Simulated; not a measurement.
# The cost of calculations on C2H5AlO

C2H5AlO has 9 atoms, and is taken here as neutral and with spin multiplicity 1. A run at the CCSD(T)/def2-TZVPP level (205 basis functions) finished in 69 s, on 2 threads of an Arm Neoverse V2. Every run below took under five minutes.

Neighbour distances include: Al–O 1.78 Å, Al–C 1.90 to 2.15 Å, C–O 1.37 Å, C–C 1.35 Å. No bond of normal length joins C2H3AlO and H2, which come within 2.17 Å. Single points, computed with an electronic-structure code. Settings: def2-TZVPP (205 functions). Hardware for each run: 2 threads of an Arm Neoverse V2.

| Method | Energy (hartree) | Correlation energy (hartree) | HOMO–LUMO gap (eV) | Wall time | Notes |
| --- | --- | --- | --- | --- | --- |
| PBE-D4 | −396.58071 | – | – | 2.4 s |  |
| r²SCAN-D4 | −396.78999 | – | – | 5.0 s |  |
| B3LYP-D4 | −396.93811 | – | – | 2.9 s |  |
| PBE0-D4 | −396.60920 | – | 5.84 | 3.2 s |  |
| ωB97M-V | −396.81971 | – | – | 9.5 s |  |
| CCSD(T) | −396.15982 | −0.71194 | – | 69 s | 8 frozen orbitals |

With matching settings and hardware, r²SCAN-D4 took about 2.1 times as long as PBE-D4, ωB97M-V about 4.0 times and CCSD(T) about 29 times.

The CCSD(T) run was launched with `dft run in.yaml --threads 2 --pin off --events-out ev --progress --plain --max-ram 4352MiB`.

Each time is the wall time of a single run on a shared host, where other jobs can slow it. The program was a development build of December 2026, and later builds may differ in speed. Unless noted, its times include a search for a lower state from other starts. The results hold for the settings shown, and need not be converged.
